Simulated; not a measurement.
# What PBE and HSE06 cost for Al32H2O48

The system is a slab of composition Al32H2O48. A run at the HSE06-D3(BJ) level (82 atoms, 1×1×1 k mesh) took 6.0 s, on one NVIDIA H100 GPU and 4 threads of an AMD EPYC 7R13 (Zen 3). Every run below took under ten seconds.

Cell: 82 atoms, edges of 9.518, 9.518 and 23.672 Å, angles of 90°, 90° and 120°. Single points, run with an electronic-structure code. Settings: a 1×1×1 k mesh; no spin polarisation. Each one ran with one NVIDIA H100 GPU and 4 threads of an AMD EPYC 7R13 (Zen 3).
- PBE (plane waves to 420 eV with PAW; also forces): 1.8 s; gap 0.51 eV, largest force 6.436 eV/Å
- revPBE-D3(BJ) (plane waves to 420 eV with PAW; also forces): 1.8 s; gap 0.51 eV, largest force 6.508 eV/Å
- r²SCAN (plane waves to 500 eV with PAW; also forces): 3.3 s; gap 0.84 eV, largest force 7.240 eV/Å
- HSE06-D3(BJ) (plane waves to 420 eV with PAW): 6.0 s; gap 1.66 eV

No ratio to PBE is drawn for r²SCAN or HSE06-D3(BJ), since the runs differ in settings. The gap is 1.15 eV wider with HSE06-D3(BJ) than with PBE. The forces show that the atoms are well away from equilibrium.

Times are wall-clock times, each measured once on a shared host, where other jobs can slow it. Other jobs may have used the GPU too. The times of the program are those of a development build of December 2026. Gaps lie between the cell's highest filled and lowest empty level on the k mesh. The 1×1×1 mesh is coarse, and a denser one would cost more. Results belong to these settings; their convergence is not shown here.
